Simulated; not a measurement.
# What r²SCAN and CCSD(T) cost for C2H7ClGeSi

C2H7ClGeSi (SMILES C=[CH][GeH]([SiH3])[Cl]) has 12 atoms, and is taken here as neutral and with spin multiplicity 1. A run at the CCSD(T)/def2-SVP level (131 basis functions) finished in 9.6 s, on 2 threads of an Intel Xeon 6975P-C (Granite Rapids). Every run below took under ten seconds.

Neighbour distances include: Ge–Cl 2.20 Å, Ge–Si 2.40 Å, Ge–C 1.95 Å, C–C 1.35 Å. Single points, computed with an electronic-structure code. Each run used 2 threads of an Intel Xeon 6975P-C (Granite Rapids).
- MP2 (def2-TZVPP, 292 functions; 21 frozen orbitals): 8.1 s; energy −2904.58088 hartree, correlation energy −0.89476 hartree
- CCSD(T) (def2-SVP, 131 functions; 21 frozen orbitals): 9.6 s; energy −2903.88440 hartree, correlation energy −0.81117 hartree

No cost ratio is given, since the runs differ in settings.

Another geometry was used too. Neighbour distances include: Ge–Cl 2.14 Å, Ge–Si 2.37 Å, Ge–C 1.97 Å, C–C 1.32 Å. Single point, run with an electronic-structure code. Settings: def2-SVP (131 functions); no search from other starts. r²SCAN-D4 took 1.4 s on 2 threads of an Intel Xeon 6975P-C (Granite Rapids). Result: energy −2906.46491 hartree, HOMO–LUMO gap 5.55 eV.

The CCSD(T)/def2-SVP run was launched with `dft run input.yaml --threads 2 --pin off --max-ram 5220MiB --events-out events.jsonl --progress --plain --runs-dir runs`.

Times are wall-clock times, each measured once on a shared host, where other jobs can slow it. The program was a development build of December 2026, and later builds may differ in speed. Unless noted, its times include a search for a lower state from other starts. Results belong to these settings; their convergence is not shown here.
